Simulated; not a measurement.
# The cost of calculations on HfTiO4

The system is a crystal of composition HfTiO4. A run at the r²SCAN level (12 atoms, 6×6×4 k mesh) finished in 1.7 min, on 4 threads of an Intel Xeon Platinum 8259CL (Cascade Lake). Every run below took under five minutes.

Cell: 12 atoms, space group Cmc2_1, edges of 4.759, 4.759 and 6.326 Å, angles of 90°, 90° and 91.7°, 11.93 Å³ per atom. Single points with forces and stress, run with an electronic-structure code. Settings: no spin polarisation. Each run used 4 threads of an Intel Xeon Platinum 8259CL (Cascade Lake).

| Method | Basis | k mesh | Gap (eV) | Pressure (GPa) | Largest force (eV/Å) | Wall time | Notes |
| --- | --- | --- | --- | --- | --- | --- | --- |
| PBE | PAW, 420 eV | 4×4×4 | 2.73 | 0.0 | 0.007 | 5.8 s |  |
| PBEsol | PAW, 420 eV | 6×6×4 | 2.69 | −6.3 | 0.101 | 64 s | also bands on a path, DOS, populations and fields on a grid |
| r²SCAN | PAW, 500 eV | 6×6×4 | 3.11 | −5.0 | 0.077 | 1.7 min | also bands on a path, DOS and populations |

No ratio to PBE is drawn for r²SCAN, since the runs differ in settings.

The r²SCAN run was launched with `dft run input.yaml --threads 4 --pin off --max-ram 8192MiB --backend cpu --events-out ev --progress --plain --runs-dir out`.

Each time is the wall time of a single run on a host shared with other jobs, which makes it rough. The program was a development build of December 2026, and later builds may differ in speed. Gaps are read on the k mesh, which can miss the band edges. The results hold for the settings shown, and need not be converged.
